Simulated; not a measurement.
# Timings for C3H2Al: r²SCAN, CCSD(T) and more

C3H2Al (SMILES [C]1=[C]2[CH2][Al]12) has 6 atoms, and is taken here as neutral and with spin multiplicity 2. A run at the CCSD(T)/def2-SVP level (70 basis functions) needed 8.4 s, on 1 thread of an Arm Neoverse V1. Every run below took under a minute.

Neighbour distances: Al–C 1.98 to 2.11 Å, C–C 1.26 to 1.44 Å, C–H 1.10 Å. Single points, computed with an electronic-structure code. Settings: unrestricted. Each one ran with 1 thread of an Arm Neoverse V1.

| Method | Basis | Energy (hartree) | Correlation energy (hartree) | Wall time | Notes |
| --- | --- | --- | --- | --- | --- |
| MP2 | def2-TZVPP (163 functions) | −357.07837 | −0.49437 | 16 s | 8 frozen orbitals |
| CCSD(T) | def2-SVP (70 functions) | −356.84190 | −0.47405 | 8.4 s | 8 frozen orbitals |

No cost ratio is given, since the runs differ in settings. ⟨S²⟩ of the unrestricted determinant reaches 1.07, against 0.75 for a pure spin state. The T1 diagnostic reaches 0.050, so coupled cluster is less dependable here than usual.

Another geometry was used too. Neighbour distances: Al–C 2.04 to 2.20 Å, C–C 1.28 to 1.42 Å, C–H 1.10 Å. Single point, run with an electronic-structure code. Settings: def2-TZVPD (172 functions); unrestricted. PBE0 took 15 s on 1 thread of an Arm Neoverse V1. Result: energy −357.57919 hartree.

Another geometry was used too. Neighbour distances: Al–C 2.03 to 2.19 Å, C–C 1.26 to 1.41 Å, C–H 1.09 Å. Single point, computed with an electronic-structure code. Settings: def2-SVP (70 functions); unrestricted; no search from other starts. r²SCAN-D4 took 4.5 s on 1 thread of an Arm Neoverse V1. Result: energy −357.53365 hartree.

The CCSD(T)/def2-SVP run was launched with `dft run input.yaml --threads 1 --pin off --max-ram 2610MiB --events-out events.jsonl --progress --plain --runs-dir runs`.

Times are wall-clock times, each measured once on a host shared with other jobs, which makes it rough. The program was a development build of December 2026, and later builds may differ in speed. Unless noted, its times include a search for a lower state from other starts. The results hold for the settings shown, and need not be converged.
